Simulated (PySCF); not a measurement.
# C4H10N at 3 levels of theory: results, times and hardware

C4H10N (SMILES [CH2-]CCCN) has 15 atoms, and is taken here with a charge of −1 and with spin multiplicity 1. A run at the PBE0-D3(BJ)/ma-def2-TZVP level (235 basis functions) finished in 12 s in PySCF, on 1 thread of an Arm Neoverse V2. Every run below took under a minute.

Neighbour distances: C–N 1.46 Å, C–C 1.51 to 1.53 Å, N–H 1.02 Å, C–H 1.11 to 1.14 Å. Single points, run with PySCF 2.14.0 (with in-house routines). Settings: ma-def2-TZVP (235 functions); density fitting. Each run used 1 thread of an Arm Neoverse V2.

| Method | Energy (hartree) | HOMO–LUMO gap (eV) | Wall time |
| --- | --- | --- | --- |
| BLYP-D3(BJ) | −213.11441 | 0.48 | 28 s |
| BHandHLYP | −213.05803 | 2.74 | 12 s |
| PBE0-D3(BJ) | −212.95099 | 1.63 | 12 s |

With matching settings and hardware, PBE0-D3(BJ) took about 0.45 times as long as BLYP-D3(BJ). A ratio under one can come from fewer iterations or a quieter host. The highest filled level lies above zero in at least one run, where the extra charge is then held only by the finite basis.

Times are wall-clock times, each measured once on a shared host, where other jobs can slow it. Results belong to these settings; their convergence is not shown here.
